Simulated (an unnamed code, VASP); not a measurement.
# How long does HSE06 take for In5Ga5N10?

The system is an interface cell of composition In5Ga5N10. A run at the HSE06 level (20 atoms, 4×4×1 k mesh) needed 18 s in the unnamed code, on one NVIDIA H100 GPU and 4 threads of an AMD EPYC 7R13 (Zen 3).

Cell: 20 atoms, edges of 3.526, 3.526 and 22.178 Å, angles of 90°. Single points with forces, populations and analysis of states, computed with the unnamed code. Settings: a 4×4×1 k mesh; no spin polarisation. Hardware for each run: one NVIDIA H100 GPU and 4 threads of an AMD EPYC 7R13 (Zen 3).

| Method | Basis | Gap (eV) | Largest force (eV/Å) | Wall time |
| --- | --- | --- | --- | --- |
| r²SCAN | PAW, 500 eV | 0.36 | 0.055 | 2.5 s |
| HSE06 | PAW, 420 eV | 0.98 | 0.087 | 18 s |

No ratio is drawn from the two times, since the runs differ in settings. A busy host probably lengthened the runs of r²SCAN and HSE06.

Another structure of this composition: 20 atoms, edges of 3.537, 3.537 and 26.520 Å, angles of 90°, 90° and 120°. Single point with forces and stress, computed with VASP 6.6.1. Settings: plane waves to 520 eV with PAW (Ga_d, In_d, N); a 6×6×1 k mesh; no spin polarisation. PBEsol result: gap 0.09 eV, largest force 0.020 eV/Å.

The HSE06 run was launched with `dft run in.yaml --threads 4 --pin off --max-ram 42750MiB --runs-dir r --events-out ev --progress --plain --backend cuda --devices 0, --max-vram 37GiB`.

Times are wall-clock times, each measured once on a shared host, where other jobs can slow it. Other jobs may have used the GPU too. The unnamed code was a development build of December 2026, and later builds may differ in speed. Gaps lie between the cell's highest filled and lowest empty level on the k mesh. The results hold for the settings shown, and need not be converged.
